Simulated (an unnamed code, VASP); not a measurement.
# NaLaF4 at 2 levels of theory: results, times and hardware

The system is a crystal of composition NaLaF4. A relaxation of cell and atoms at the r²SCAN+rVV10 level (6 atoms, 6×6×6 k mesh) took 36 s in the unnamed code, on 2 threads of an AMD EPYC 9R45 (Zen 5).

Starting cell: 6 atoms, space group I-4, edges of 4.870 Å, angles of 106.7°, 106.7° and 115.2°, 14.70 Å³ per atom. Relaxation of cell and atoms, computed with the unnamed code. Settings: plane waves to 500 eV with PAW; a 6×6×6 k mesh; no spin polarisation. r²SCAN+rVV10 took 36 s on 2 threads of an AMD EPYC 9R45 (Zen 5). Result: relaxed volume 14.41 Å³/atom, gap 6.54 eV.

The cell is the same as at the start above. Single point with forces, stress and fields on a grid, run with VASP 6.6.1. Settings: plane waves to 600 eV with PAW (F, La, Na_pv); a 6×6×6 k mesh; no spin polarisation; PBEsol. Result: gap 5.86 eV, pressure −0.2 GPa, largest force 0.027 eV/Å.

The r²SCAN+rVV10 run was launched with `dft run input.yaml --threads 2 --pin off --max-ram 2211MiB --backend cpu --events-out ev --progress --plain --runs-dir out`.

Each time is the wall time of a single run on a host shared with other jobs, which makes it rough. The unnamed code was a development build of December 2026, and later builds may differ in speed. Gaps are read on the k mesh, which can miss the band edges. The results hold for the settings shown, and need not be converged.
